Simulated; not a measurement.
# Timings for CH5AlFN: BLYP, CCSD(T) and more

CH5AlFN has 9 atoms, and is taken here as neutral and with spin multiplicity 1. A run at the CCSD(T)/def2-TZVPP level (205 basis functions) finished in 49 s, on 2 threads of an Intel Xeon Platinum 8488C (Sapphire Rapids). Every run below took under a minute.

Neighbour distances include: Al–F 1.68 Å, Al–C 2.08 Å, C–N 1.28 Å, Al–H 1.60 to 1.63 Å. Single points, computed with an electronic-structure code. Each one ran with 2 threads of an Intel Xeon Platinum 8488C (Sapphire Rapids).

| Method | Basis | Energy (hartree) | Correlation energy (hartree) | HOMO–LUMO gap (eV) | Dipole (D) | Wall time | Notes |
| --- | --- | --- | --- | --- | --- | --- | --- |
| BLYP-D4 | def2-TZVPP (205 functions) | −438.23041 | – | 2.62 | – | 1.9 s |  |
| revPBE-D4 | def2-TZVPP (205 functions) | −438.15611 | – | 2.61 | – | 1.7 s |  |
| B97M-V | def2-TZVPP (205 functions) | −438.16389 | – | 3.23 | – | 6.0 s |  |
| r²SCAN-D4 | def2-TZVPP (205 functions) | −438.13597 | – | 3.06 | 7.53 | 3.5 s | also forces |
| BHLYP-D4 | def2-TZVPP (205 functions) | −438.17763 | – | 7.42 | – | 2.9 s |  |
| HSE06-D4 | def2-TZVPP (205 functions) | −437.92069 | – | 4.14 | – | 2.8 s |  |
| PBE0-D4 | def2-TZVPP (205 functions) | −437.93669 | – | 4.93 | – | 2.2 s |  |
| PBE-QIDH | def2-TZVPP (205 functions) | −437.82064 | – | – | – | 4.7 s | 8 frozen orbitals |
| MP2 | def2-QZVPP (391 functions) | −437.49810 | −0.76290 | – | – | 16 s | 8 frozen orbitals |
| RPA@PBE | def2-TZVPP (205 functions) | −437.82757 | −1.16228 | – | – | 5.5 s | 8 frozen orbitals |
| CCSD(T) | def2-TZVPP (205 functions) | −437.48316 | −0.76508 | – | – | 49 s | 8 frozen orbitals |

On like hardware and at like settings, PBE-QIDH/def2-TZVPP took about 2.4 times as long as BLYP-D4/def2-TZVPP, RPA@PBE/def2-TZVPP about 2.9 times and CCSD(T)/def2-TZVPP about 26 times. No ratio to BLYP-D4/def2-TZVPP is drawn for r²SCAN-D4/def2-TZVPP or MP2/def2-QZVPP, since the runs differ in settings.

The CCSD(T)/def2-TZVPP run was launched with `dft run in.yaml --threads 2 --pin off --events-out ev --progress --plain --max-ram 4352MiB`.

Times are wall-clock times, each measured once on a shared host, where other jobs can slow it. The program was a development build of December 2026, and later builds may differ in speed. Unless noted, its times include a search for a lower state from other starts. The results hold for the settings shown, and need not be converged.
